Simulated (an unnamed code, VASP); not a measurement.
# Al24CN24H4O: results and run times by method

The system is a slab of composition Al24CN24H4O. A run at the HSE06-D3(BJ) level (54 atoms, 1×1×1 k mesh) finished in 20 s in the unnamed code, on 8 threads of an Intel Xeon 6975P-C (Granite Rapids).

Cell: 54 atoms, edges of 9.336, 9.964 and 19.093 Å, angles of 90°. Single points, computed with the unnamed code. Settings: a 1×1×1 k mesh; no spin polarisation. Each one ran with 8 threads of an Intel Xeon 6975P-C (Granite Rapids).
- RPBE (plane waves to 420 eV with PAW; also forces): 3.0 s; gap 1.43 eV, largest force 2.545 eV/Å
- revPBE-D3(BJ) (plane waves to 420 eV with PAW; also forces): 2.1 s; gap 1.44 eV, largest force 2.729 eV/Å
- r²SCAN+rVV10 (plane waves to 500 eV with PAW; also forces): 75 s; gap 1.76 eV, largest force 3.047 eV/Å
- HSE06-D3(BJ) (plane waves to 420 eV with PAW): 20 s; gap 2.50 eV

No ratio to RPBE is drawn for r²SCAN+rVV10 or HSE06-D3(BJ), since the runs differ in settings. The gap is 1.07 eV wider with HSE06-D3(BJ) than with RPBE. The forces show that the atoms are well away from equilibrium.

Cell: 54 atoms, edges of 9.336, 9.964 and 19.093 Å, angles of 90°. Its atoms' positions may differ from those above. Single points with forces and stress, run with VASP 6.6.1. Settings: plane waves to 520 eV with PAW (Al, C, H, N, O); a 1×1×1 k mesh; no spin polarisation.
- PBE-D3(BJ): gap 1.41 eV, largest force 2.743 eV/Å
- HSE06-D3(BJ) (PRECFOCK = Fast; also fields on a grid): gap 2.53 eV, largest force 3.331 eV/Å

The gap is 1.12 eV wider with HSE06-D3(BJ) than with PBE-D3(BJ). The forces show that the atoms are well away from equilibrium.

The HSE06-D3(BJ) (unnamed code) run was launched with `dft run input.yaml --threads 8 --pin off --max-ram 15360MiB --backend cpu --events-out ev --progress --plain --runs-dir out`.

Each time is the wall time of a single run on a host shared with other jobs, which makes it rough. The unnamed code was a development build of December 2026, and later builds may differ in speed. Gaps lie between the cell's highest filled and lowest empty level on the k mesh. Results belong to these settings; their convergence is not shown here.
